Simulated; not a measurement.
# Li5CuP2O8 at 2 levels of theory: results, times and hardware

The system is a periodic cell of composition Li5CuP2O8. A run at the r²SCAN level (32 atoms, 4×4×2 k mesh) finished in 4.9 min, on 1 thread of an Arm Neoverse V1. Every run below took under ten minutes.

Cell: 32 atoms, space group P1, edges of 5.368, 6.192 and 9.946 Å, angles of 89.6°, 89.1° and 89.3°, 10.33 Å³ per atom. Single points with forces, stress, populations and field gradients, run with an electronic-structure code. Settings: a 4×4×2 k mesh; no spin polarisation. Each run used 1 thread of an Arm Neoverse V1.
- PBE (plane waves to 420 eV with PAW; also fields on a grid): 3.5 min; gap 1.80 eV, pressure 0.0 GPa, largest force 0.149 eV/Å
- r²SCAN (plane waves to 500 eV with PAW): 4.9 min; gap 2.10 eV, pressure −4.8 GPa, largest force 0.473 eV/Å

No ratio is drawn from the two times, since the runs differ in settings.

The r²SCAN run was launched with `dft run input.yaml --threads 1 --pin off --max-ram 2560MiB --backend cpu --events-out ev --progress --plain --runs-dir out`.

Times are wall-clock times, each measured once on a shared host, where other jobs can slow it. The program was a development build of December 2026, and later builds may differ in speed. Gaps are read on the k mesh, which can miss the band edges. Results belong to these settings; their convergence is not shown here.
